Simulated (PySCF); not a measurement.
Timings for C4H12S2Si: revPBE and PBE0

C4H12S2Si (SMILES CCSCCS[SiH3]) has 19 atoms, and is taken here as neutral and with spin multiplicity 1. An NMR calculation at the PBE0/3-21G level (99 basis functions) took 24 s in PySCF, on 1 thread of an Arm Neoverse N1. Every run below took under five minutes.

Neighbour distances include: Si–S 2.14 Å, C–S 1.83 Å, C–C 1.51 to 1.52 Å, Si–H 1.45 to 1.46 Å. NMR calculations, computed with PySCF 2.14.0 (with in-house routines). Settings: density fitting. Hardware for each run: 1 thread of an Arm Neoverse N1.

Method  Basis                     Mean C shielding (ppm)  Mean H shielding (ppm)  HOMO–LUMO gap (eV)  Wall time  Notes
revPBE  pcSseg-1 (200 functions)  149.4                   28.89                   4.47                61 s
PBE0    3-21G (99 functions)      182.2                   30.50                   6.49                24 s       also fields on a grid

No ratio is drawn from the two times, since the runs differ in settings.

Each time is the wall time of a single run on a host shared with other jobs, which makes it rough. Results belong to these settings; their convergence is not shown here.
